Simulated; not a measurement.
# CH4OSi2 at 6 levels of theory: results, times and hardware

CH4OSi2 has 8 atoms, and is taken here as neutral and with spin multiplicity 1. A run at the CCSD(T)/def2-TZVPP level (202 basis functions) took 57 s, on 2 threads of an Arm Neoverse V2. Every run below took under a minute.

Neighbour distances include: Si–Si 2.21 Å, Si–O 1.64 Å, Si–C 1.73 to 1.82 Å, Si–H 1.48 to 1.50 Å. Single points, computed with an electronic-structure code. Settings: def2-TZVPP (202 functions). Hardware for each run: 2 threads of an Arm Neoverse V2.

| Method | Energy (hartree) | Correlation energy (hartree) | HOMO–LUMO gap (eV) | Wall time | Notes |
| --- | --- | --- | --- | --- | --- |
| PBE-D4 | −694.32979 | – | – | 2.2 s |  |
| r²SCAN-D4 | −694.64139 | – | – | 5.0 s |  |
| B3LYP-D4 | −694.80275 | – | – | 3.0 s |  |
| PBE0-D4 | −694.38398 | – | 5.52 | 3.3 s |  |
| ωB97M-V | −694.66767 | – | – | 10 s |  |
| CCSD(T) | −693.64167 | −0.69640 | – | 57 s | 12 frozen orbitals |

With matching settings and hardware, r²SCAN-D4 took about 2.3 times as long as PBE-D4, ωB97M-V about 4.5 times and CCSD(T) about 26 times.

The CCSD(T) run was launched with `dft run in.yaml --threads 2 --pin off --events-out ev --progress --plain --max-ram 4352MiB`.

Each time is the wall time of a single run on a host shared with other jobs, which makes it rough. The times of the program are those of a development build of December 2026. Unless noted, its times include a search for a lower state from other starts. Results belong to these settings; their convergence is not shown here.
